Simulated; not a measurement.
# BeHf6O16: results and run times by method

The system is a supercell of composition BeHf6O16. A run at the r²SCANh level (23 atoms, 1×1×1 k mesh) finished in 50 s, on one NVIDIA H100 GPU and 2 threads of an AMD EPYC 7R13 (Zen 3). Every run below took under five minutes.

Cell: 23 atoms, edges of 7.191, 7.351 and 7.329 Å, angles of 58.7°, 60.8° and 60.5°, 11.90 Å³ per atom. Single point with forces, run with an electronic-structure code. Settings: plane waves to 500 eV with PAW; a 1×1×1 k mesh; no spin polarisation. r²SCANh took 50 s on one NVIDIA H100 GPU and 2 threads of an AMD EPYC 7R13 (Zen 3). Result: gap 4.73 eV, largest force 0.565 eV/Å.

The forces show that the atoms are well away from equilibrium.

Starting cell: 23 atoms, edges of 7.191, 7.351 and 7.329 Å, angles of 58.7°, 60.8° and 60.5°, 11.90 Å³ per atom. Its atoms' positions may differ from those above. Relaxation of the atoms, computed with an electronic-structure code. Settings: plane waves to 420 eV with PAW; a 1×1×1 k mesh; no spin polarisation. PBE took 3.9 min on one NVIDIA H100 GPU and 2 threads of an AMD EPYC 7R13 (Zen 3). Result: gap 3.09 eV.

Times are wall-clock times, each measured once on a shared host, where other jobs can slow it. Other jobs may have used the GPU too. The times of the program are those of a development build of December 2026. Gaps lie between the cell's highest filled and lowest empty level on the k mesh. The 1×1×1 mesh is coarse, and a denser one would cost more. Results belong to these settings; their convergence is not shown here.
